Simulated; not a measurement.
# The cost of calculations on C5H6BrFS

C5H6BrFS (SMILES FC1(Br)CCCC1=S) has 14 atoms, and is taken here as neutral and with spin multiplicity 1. A run at the CCSD(T)/def2-SVP level (164 basis functions) took 89 s, on 4 threads of an Arm Neoverse V1. Every run below took under five minutes.

Neighbour distances include: C–Br 1.98 Å, C–S 1.61 Å, C–F 1.34 Å, C–C 1.51 to 1.54 Å. Single points, run with an electronic-structure code. Hardware for each run: 4 threads of an Arm Neoverse V1.

| Method | Basis | Energy (hartree) | Correlation energy (hartree) | HOMO–LUMO gap (eV) | Dipole (D) | Wall time | Notes |
| --- | --- | --- | --- | --- | --- | --- | --- |
| PBE0 | def2-SVPD (239 functions) | −3264.93120 | – | 3.95 | 3.80 | 9.9 s | also forces |
| MP2 | def2-TZVPP (360 functions) | −3263.83733 | −1.52192 | – | – | 17 s | 20 frozen orbitals |
| CCSD(T) | def2-SVP (164 functions) | −3262.84615 | −1.32122 | – | – | 89 s | 20 frozen orbitals |

No ratio to PBE0/def2-SVPD is drawn for MP2/def2-TZVPP or CCSD(T)/def2-SVP, since the runs differ in settings.

Another geometry was used too. Neighbour distances include: C–Br 2.01 Å, C–S 1.61 Å, C–F 1.35 Å, C–C 1.50 to 1.53 Å. Single point, computed with an electronic-structure code. Settings: def2-SVP (164 functions); no search from other starts. r²SCAN-D4 took 3.0 s on 4 threads of an Arm Neoverse V1. Result: energy −3265.47520 hartree.

The CCSD(T)/def2-SVP run was launched with `dft run input.yaml --threads 4 --pin off --max-ram 7830MiB --events-out events.jsonl --progress --plain --runs-dir runs`.

Each time is the wall time of a single run on a shared host, where other jobs can slow it. The program was a development build of December 2026, and later builds may differ in speed. Unless noted, its times include a search for a lower state from other starts. Results belong to these settings; their convergence is not shown here.
